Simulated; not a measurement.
# AgGa32As32 at 2 levels of theory: results, times and hardware

The system is a supercell of composition AgGa32As32. A run at the HSE06 level (65 atoms, 1×1×1 shifted k mesh) finished in 3.2 min, on one NVIDIA H100 GPU and 4 threads of an AMD EPYC 7R13 (Zen 3). Every run below took under five minutes.

Cell: 65 atoms, edges of 11.320 Å, angles of 90°, 22.32 Å³ per atom. Single point with forces, populations and analysis of states, run with an electronic-structure code. Settings: plane waves to 420 eV with PAW; a 1×1×1 shifted k mesh; spin-polarised; symmetry off. HSE06 took 3.2 min on one NVIDIA H100 GPU and 4 threads of an AMD EPYC 7R13 (Zen 3). Result: largest force 0.067 eV/Å.

At one k point in this cell, the results of HSE06 may be off.

Starting cell: 65 atoms, edges of 11.320 Å, angles of 90°, 22.32 Å³ per atom. Its atoms' positions may differ from those above. Relaxation of the atoms, run with an electronic-structure code. Further output: populations. Settings: plane waves to 420 eV with PAW; a 1×1×1 shifted k mesh; spin-polarised; symmetry off. PBEsol took 17 s on one NVIDIA H100 GPU and 4 threads of an AMD EPYC 7R13 (Zen 3). Result: gap 0.04 eV, net moment 0.78 μB.

A busy host probably lengthened the run of PBEsol.

The HSE06 run was launched with `dft run in.yaml --threads 4 --pin off --max-ram 38950MiB --runs-dir r --events-out ev --progress --plain --backend cuda --devices 0, --max-vram 37GiB`.

Each time is the wall time of a single run on a host shared with other jobs, which makes it rough. Other jobs may have used the GPU too. The program was a development build of December 2026, and later builds may differ in speed. With spin, its times can include a search for a lower state. Gaps lie between the cell's highest filled and lowest empty level on the k mesh. The results hold for the settings shown, and need not be converged.
